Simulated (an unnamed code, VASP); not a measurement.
# Ba3ZnO: PBEsol and r²SCAN

The system is a crystal of composition Ba3ZnO. A relaxation of cell and atoms at the r²SCAN level (5 atoms, 8×8×8 k mesh) needed 2.0 min in the unnamed code, on 1 thread of an Arm Neoverse V1.

Starting cell: 5 atoms, space group Pm-3m, edges of 5.382 Å, angles of 90°, 31.18 Å³ per atom. Relaxation of cell and atoms, computed with the unnamed code. Settings: plane waves to 500 eV with PAW; an 8×8×8 k mesh; no spin polarisation. r²SCAN took 2.0 min on 1 thread of an Arm Neoverse V1. Result: relaxed volume 32.55 Å³/atom, no gap.

Another cell: 5 atoms, space group Pm-3m, edges of 5.309 Å, angles of 90°, 29.93 Å³ per atom. Single point with populations, computed with VASP 6.6.1. Settings: plane waves to 600 eV with PAW (Ba_sv, O, Zn); a 4×4×4 k mesh; spin-polarised; PBEsol. Result: no gap, pressure 2.3 GPa, net moment 0.02 μB.

The r²SCAN run was launched with `dft run input.yaml --threads 1 --pin off --max-ram 2560MiB --backend cpu --events-out ev --progress --plain --runs-dir out`.

Each time is the wall time of a single run on a host shared with other jobs, which makes it rough. The times of the unnamed code are those of a development build of December 2026. Results belong to these settings; their convergence is not shown here.
